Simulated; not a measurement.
# What PBE and r²SCAN cost for Cr2TeO2

The system is a crystal of composition Cr2TeO2. A run at the r²SCAN level (10 atoms, 12×12×4 k mesh) needed 3.5 min, on 1 thread of an Intel Xeon Platinum 8488C (Sapphire Rapids). Every run below took under ten minutes.

Starting cell: 10 atoms, space group P6_3/mmc, edges of 3.394, 3.394 and 14.279 Å, angles of 90°, 90° and 120°, 14.25 Å³ per atom. Relaxation of cell and atoms, run with an electronic-structure code. Further output: populations. Settings: plane waves to 420 eV with PAW; a 12×12×4 k mesh; spin-polarised. PBE took 5.8 min on 1 thread of an Intel Xeon Platinum 8488C (Sapphire Rapids). Result: relaxed volume 14.25 Å³/atom, no gap, net moment 12.76 μB.

Another cell: 10 atoms, space group P6_3/mmc, edges of 3.392, 3.392 and 14.302 Å, angles of 90°, 90° and 120°, 14.25 Å³ per atom. Single point with forces, stress and populations, computed with an electronic-structure code. Settings: plane waves to 500 eV with PAW; a 12×12×4 k mesh; spin-polarised. r²SCAN took 3.5 min on 1 thread of an Intel Xeon Platinum 8488C (Sapphire Rapids). Result: no gap, pressure −1.1 GPa, largest force 0.258 eV/Å, net moment 12.96 μB.

The r²SCAN run was launched with `dft run input.yaml --threads 1 --pin off --max-ram 2560MiB --backend cpu --events-out ev --progress --plain --runs-dir out`.

Each time is the wall time of a single run on a shared host, where other jobs can slow it. The program was a development build of December 2026, and later builds may differ in speed. With spin, its times can include a search for a lower state. Some runs may not have reached the lowest state. Results belong to these settings; their convergence is not shown here.
